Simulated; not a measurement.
# How long does r²SCAN take for C3H4BeO?

C3H4BeO has 9 atoms, and is taken here as neutral and with spin multiplicity 1. A run at the r²SCAN-D4/def2-SVP level (85 basis functions) took 2.8 s, on 1 thread of an Arm Neoverse V1. Every run below took under ten seconds.

Neighbour distances include: C–O 1.17 Å, C–C 1.30 to 1.52 Å, Be–C 1.70 to 1.94 Å, C–H 1.08 to 1.09 Å. Single points, run with an electronic-structure code. Each one ran with 1 thread of an Arm Neoverse V1.
- r²SCAN-D4 (def2-SVP, 85 functions; no search from other starts): 2.8 s; energy −206.35085 hartree
- HF (STO-3G, 29 functions): 0.16 s; energy −202.72731 hartree

No ratio is drawn from the two times, since the runs differ in settings.

The r²SCAN-D4/def2-SVP run was launched with `dft run input.yaml --threads 1 --pin off --max-ram 2610MiB --events-out events.jsonl --progress --plain --runs-dir runs`.

Each time is the wall time of a single run on a host shared with other jobs, which makes it rough. The program was a development build of December 2026, and later builds may differ in speed. Unless noted, its times include a search for a lower state from other starts. Results belong to these settings; their convergence is not shown here.
